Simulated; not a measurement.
# Timings for C2H3O2: r²SCAN and B3LYP

C2H3O2 (SMILES OC#C[OH2+]) has 7 atoms, and is taken here with a charge of +1 and with spin multiplicity 1. A geometry optimisation at the B3LYP-D4/def2-TZVP level (142 basis functions) finished in 27 s, on 2 threads of an Arm Neoverse V1. Every run below took under a minute.

Neighbour distances at the start: C–O 1.26 to 1.38 Å, C–C 1.20 Å, O–H 0.97 to 0.98 Å. Geometry optimisations, run with an electronic-structure code.

| Method | Basis | Energy (hartree) | Wall time | Hardware | Notes |
| --- | --- | --- | --- | --- | --- |
| r²SCAN-D4 | 6-31G (42 functions) | −227.80496 | 15 s | 1 thread, Arm Neoverse V2 | no search from other starts |
| B3LYP-D4 | def2-TZVP (142 functions) | −228.11200 | 27 s | 2 threads, Arm Neoverse V1 |  |

No ratio is drawn from the two times, since the runs differ in hardware and settings.

The B3LYP-D4/def2-TZVP run was launched with `dft run input.yaml --threads 2 --pin off --max-ram 3072MiB --backend cpu --events-out ev --progress --plain --runs-dir out`.

Times are wall-clock times, each measured once on a host shared with other jobs, which makes it rough. The times of the program are those of a development build of December 2026. Unless noted, its times include a search for a lower state from other starts. Results belong to these settings; their convergence is not shown here.
